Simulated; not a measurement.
# Timings for GeSiHO: PBE, CCSDT(Q) and more

GeSiHO has 4 atoms, and is taken here as neutral and with spin multiplicity 4, which need not be its ground state. A run at the CCSDT(Q)/cc-pVDZ level (64 basis functions) took 69 s, on 1 thread of an Arm Neoverse V2.

Neighbour distances: Ge–Si 2.40 Å, Si–O 1.65 Å, O–H 0.96 Å. Single points, run with an electronic-structure code. Settings: unrestricted. Each run used 1 thread of an Arm Neoverse V2.

| Method | Basis | Energy (hartree) | Correlation energy (hartree) | Wall time | Notes |
| --- | --- | --- | --- | --- | --- |
| LDA | cc-pVDZ (64 functions) | −2437.37847 | – | 1.8 s |  |
| PBE | cc-pVDZ (64 functions) | −2441.70120 | – | 3.7 s |  |
| r²SCAN | cc-pVDZ (64 functions) | −2442.16366 | – | 9.5 s |  |
| HF | cc-pVDZ (64 functions) | −2439.68250 | – | 2.3 s |  |
| B3LYP | cc-pVDZ (64 functions) | −2442.29911 | – | 2.9 s |  |
| PBE0 | cc-pVDZ (64 functions) | −2441.77504 | – | 3.2 s |  |
| ωB97M-V | cc-pVDZ (64 functions) | −2442.08162 | – | 15 s |  |
| B2PLYP | cc-pVDZ (64 functions) | −2441.62952 | – | 3.5 s | 20 frozen orbitals |
| MP2 | cc-pVDZ (64 functions) | −2439.99722 | −0.31472 | 2.5 s | 20 frozen orbitals; no search from other starts; also forces |
| RPA@PBE | cc-pVDZ (64 functions) | −2440.17544 | −0.53110 | 6.5 s | 20 frozen orbitals |
| CCSD | cc-pVDZ (64 functions) | −2440.02681 | −0.34432 | 7.5 s | 20 frozen orbitals |
| CCSD(T) | cc-pVDZ (64 functions) | −2440.03811 | −0.35561 | 8.5 s | 20 frozen orbitals |
| CCSDT | 6-31G (53 functions) | −2439.50939 | −0.21678 | 1.9 min | 20 frozen orbitals; also forces |
| CCSDT(Q) | cc-pVDZ (64 functions) | −2440.04088 | −0.35838 | 69 s | 20 frozen orbitals |

No ratio to PBE/cc-pVDZ is drawn for the higher levels, because of different settings or searches for a lower state. CCSDT(Q)/cc-pVDZ lies 2.77 millihartree below CCSD(T)/cc-pVDZ.

The CCSDT(Q)/cc-pVDZ run was launched with `dft run in.yaml --threads 1 --pin off --events-out ev --progress --plain --max-ram 2393MiB`.

Times are wall-clock times, each measured once on a host shared with other jobs, which makes it rough. The times of the program are those of a development build of December 2026. Unless noted, its times include a search for a lower state from other starts. Results belong to these settings; their convergence is not shown here.
